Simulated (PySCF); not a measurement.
# The cost of calculations on C4H3OS

C4H3OS (SMILES [S-]c1ccco1) has 9 atoms, and is taken here with a charge of −1 and with spin multiplicity 1. An NMR calculation at the PBE0/pcSseg-1 level (124 basis functions) took 8.7 s in PySCF, on 1 thread of an Arm Neoverse V1.

Neighbour distances: C–S 1.69 Å, C–O 1.36 to 1.37 Å, C–C 1.36 to 1.41 Å, C–H 1.07 to 1.08 Å. NMR calculations with field gradients, run with PySCF 2.14.0 (with in-house routines). Settings: density fitting. Each run used 1 thread of an Arm Neoverse V1.

| Method | Basis | Mean C shielding (ppm) | Mean H shielding (ppm) | HOMO–LUMO gap (eV) | Wall time | Notes |
| --- | --- | --- | --- | --- | --- | --- |
| revPBE | 6-31G* (94 functions) | 75.8 | 27.11 | 3.50 | 12 s | also a triplet excitation |
| PBE0 | pcSseg-1 (124 functions) | 53.3 | 25.82 | 5.15 | 8.7 s |  |

No cost ratio is given, since the runs differ in settings.

Times are wall-clock times, each measured once on a host shared with other jobs, which makes it rough. Results belong to these settings; their convergence is not shown here.
